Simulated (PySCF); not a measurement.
# What PBE0 and B3LYP cost for C4H12O2Si2

C4H12O2Si2 (SMILES [SiH3]C[SiH]1OCCCO1) has 20 atoms, and is taken here as neutral and with spin multiplicity 1. A TDDFT calculation at the B3LYP/def2-SVPD level (270 basis functions) finished in 2.0 min in PySCF, on 1 thread of an Arm Neoverse N1.

Neighbour distances include: Si–O 1.66 to 1.67 Å, Si–C 1.86 to 1.88 Å, C–O 1.41 Å, C–C 1.52 Å. TDDFT calculation with polarisability, computed with PySCF 2.14.0 (with in-house routines). Settings: def2-SVPD (270 functions); density fitting; continuum solvent, acetonitrile. B3LYP (6 singlets) took 2.0 min on 1 thread of an Arm Neoverse N1. Result: lowest singlet excitation 6.78 eV, HOMO–LUMO gap 7.62 eV.

The geometry is the same as above. NMR calculation, run with PySCF 2.14.0 (with in-house routines). Settings: pcSseg-1 (210 functions); density fitting; continuum solvent, chloroform. PBE0 took 69 s on 1 thread of an Arm Neoverse N1. Result: mean C shielding 142.8 ppm, mean H shielding 28.11 ppm, HOMO–LUMO gap 8.57 eV.

Each time is the wall time of a single run on a host shared with other jobs, which makes it rough. The results hold for the settings shown, and need not be converged.
